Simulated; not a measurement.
# MgPd2In at 2 levels of theory: results, times and hardware

The system is a crystal of composition MgPd2In. A relaxation of cell and atoms at the r²SCAN level (4 atoms, 12×12×12 k mesh) took 99 s, on 1 thread of an Arm Neoverse V2. Every run below took under five minutes.

Starting cell: 4 atoms, space group Fm-3m, edges of 4.592 Å, angles of 60°, 17.11 Å³ per atom. Relaxations of cell and atoms, run with an electronic-structure code. Settings: a 12×12×12 k mesh; no spin polarisation.
- PBE (plane waves to 420 eV with PAW): 38 s on 1 thread of an Arm Neoverse V1; relaxed volume 17.09 Å³/atom, no gap
- r²SCAN (plane waves to 500 eV with PAW): 99 s on 1 thread of an Arm Neoverse V2; relaxed volume 16.58 Å³/atom, no gap

No ratio is drawn from the two times, since the runs differ in hardware and settings.

The r²SCAN run was launched with `dft run input.yaml --threads 1 --pin off --max-ram 2560MiB --backend cpu --events-out ev --progress --plain --runs-dir out`.

Times are wall-clock times, each measured once on a host shared with other jobs, which makes it rough. The times of the program are those of a development build of December 2026. Results belong to these settings; their convergence is not shown here.
